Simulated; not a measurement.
The cost of calculations on C3H8Al

C3H8Al (SMILES C[C](C)[AlH2]) has 12 atoms, and is taken here as neutral and with spin multiplicity 2. A run at the r²SCAN-D4/def2-SVP level (100 basis functions) finished in 8.8 s, on 2 threads of an AMD EPYC (Zen 3). Every run below took under ten seconds.

Neighbour distances: Al–C 1.95 Å, C–C 1.50 Å, Al–H 1.55 Å, C–H 1.09 Å. Single points, computed with an electronic-structure code. Settings: unrestricted. Hardware for each run: 2 threads of an AMD EPYC (Zen 3).

Method     Basis                     Energy (hartree)  Wall time  Notes
r²SCAN-D4  def2-SVP (100 functions)  −361.22789        8.8 s      no search from other starts
HF         STO-3G (32 functions)     −355.84875        0.93 s

No ratio is drawn from the two times, since the runs differ in settings.

The r²SCAN-D4/def2-SVP run was launched with:
    dft run input.yaml --threads 2 --pin off --max-ram 4350MiB --events-out events.jsonl --progress --plain --runs-dir runs

Times are wall-clock times, each measured once on a host shared with other jobs, which makes it rough. The program was a development build of December 2026, and later builds may differ in speed. Unless noted, its times include a search for a lower state from other starts. Results belong to these settings; their convergence is not shown here.
